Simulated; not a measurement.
# Timings for CFSiSn: HF and r²SCAN

CFSiSn (SMILES [C-]#[Si][Sn][F]) has 4 atoms, and is taken here with a charge of −1 and with spin multiplicity 3, which need not be its ground state. A run at the r²SCAN-D4/def2-SVPD level (99 basis functions) finished in 19 s, on 1 thread of an AMD EPYC (Zen 3).

Neighbour distances: Sn–Si 2.51 Å, Sn–F 2.25 Å, Si–C 1.75 Å. Single points, run with an electronic-structure code. Settings: unrestricted. Each run used 1 thread of an AMD EPYC (Zen 3).
- r²SCAN-D4 (def2-SVPD, 99 functions; no search from other starts; core potential): 19 s; energy −641.44769 hartree
- HF (STO-3G, 46 functions): 29 s; energy −6383.96512 hartree

No cost ratio is given, since the runs differ in settings. ⟨S²⟩ of the unrestricted determinant reaches 3.62, against 2.00 for a pure spin state.

The r²SCAN-D4/def2-SVPD run was launched with `dft run input.yaml --threads 1 --pin off --max-ram 2610MiB --events-out events.jsonl --progress --plain --runs-dir runs`.

Each time is the wall time of a single run on a host shared with other jobs, which makes it rough. The program was a development build of December 2026, and later builds may differ in speed. Unless noted, its times include a search for a lower state from other starts. The results hold for the settings shown, and need not be converged.
